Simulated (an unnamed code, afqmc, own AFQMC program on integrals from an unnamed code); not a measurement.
# How long does CCSD(T) take for CH3Cr?

CH3Cr has 5 atoms, and is taken here as neutral and with spin multiplicity 8, which need not be its ground state. A run at the CCSD(T)/def2-QZVPP level (240 basis functions) took 16 s in the unnamed code, on one NVIDIA H100 GPU and 1 thread of an AMD EPYC 7R13 (Zen 3).

Neighbour distances: Cr–C 2.05 Å, C–H 1.10 Å. Single points, run with the unnamed code.

| Method | Basis | Energy (hartree) | Correlation energy (hartree) | Wall time | Hardware | Notes |
| --- | --- | --- | --- | --- | --- | --- |
| LDA | def2-SVP (60 functions) | −1081.36624 | – | 0.96 s | 1 thread, Arm Neoverse V1 | unrestricted |
| PBE | def2-SVP (60 functions) | −1083.73298 | – | 2.2 s | 1 thread, Arm Neoverse V1 | unrestricted |
| r²SCAN | def2-SVP (60 functions) | −1083.99445 | – | 5.5 s | 1 thread, Arm Neoverse V1 | unrestricted |
| HF | def2-SVP (60 functions) | −1082.66233 | – | 0.75 s | 1 thread, Arm Neoverse V1 | unrestricted |
| B3LYP | def2-SVP (60 functions) | −1084.05182 | – | 3.0 s | 1 thread, Arm Neoverse V1 | unrestricted |
| PBE0 | def2-SVP (60 functions) | −1083.77795 | – | 3.1 s | 1 thread, Arm Neoverse V1 | unrestricted |
| ωB97M-V | def2-SVP (60 functions) | −1083.92631 | – | 15 s | 1 thread, Arm Neoverse V1 | unrestricted |
| B2PLYP | def2-SVP (60 functions) | −1083.69413 | – | 3.5 s | 1 thread, Arm Neoverse V1 | 10 frozen orbitals; unrestricted |
| RPA@PBE | def2-SVP (60 functions) | −1083.01976 | −0.37405 | 3.5 s | 1 thread, Arm Neoverse V1 | 10 frozen orbitals; unrestricted |
| MRCISD+Q(13,11) | def2-SVP (60 functions) | −1082.88393 | – | 14 s | 1 thread, Arm Neoverse V1 | frozen core; restricted open-shell |
| CCSD(T) | def2-SVP (60 functions) | −1082.88566 | −0.22333 | 3.2 s | 1 thread, Arm Neoverse V1 | 10 frozen orbitals; unrestricted |
| CCSD(T) | def2-QZVPP (240 functions) | −1083.18677 | −0.31288 | 16 s | 1 × NVIDIA H100 + 1 thread, AMD EPYC 7R13 (Zen 3) | 10 frozen orbitals; unrestricted |
| CCSDT(Q) | def2-SVP (60 functions) | −1082.88643 | −0.22410 | 73 s | 1 thread, Arm Neoverse V1 | 10 frozen orbitals; unrestricted |

No ratio to PBE/def2-SVP is drawn for the higher levels, because of different hardware or settings or searches for a lower state. CCSDT(Q)/def2-SVP lies 0.77 millihartree below CCSD(T)/def2-SVP.

The geometry is the same as above. Single point, run with afqmc (an in-house AFQMC program). Settings: def2-SVP (60 functions); unrestricted; 13 correlated electrons; integrals made beforehand; AFQMC/CISD (phaseless, with the CISD trial state; statistical error 0.08 millihartree). Result: energy −1082.88592 hartree.

The CCSD(T)/def2-QZVPP run was launched with `dft run in.yaml --threads 1 --pin off --events-out ev --progress --plain --max-ram 15360MiB --backend cuda --devices 0, --max-vram 18GiB`.

Each time is the wall time of a single run on a host shared with other jobs, which makes it rough. Other jobs may have used the GPU too. The times of the unnamed code are those of a development build of December 2026. Unless noted, its times include a search for a lower state from other starts. The results hold for the settings shown, and need not be converged.
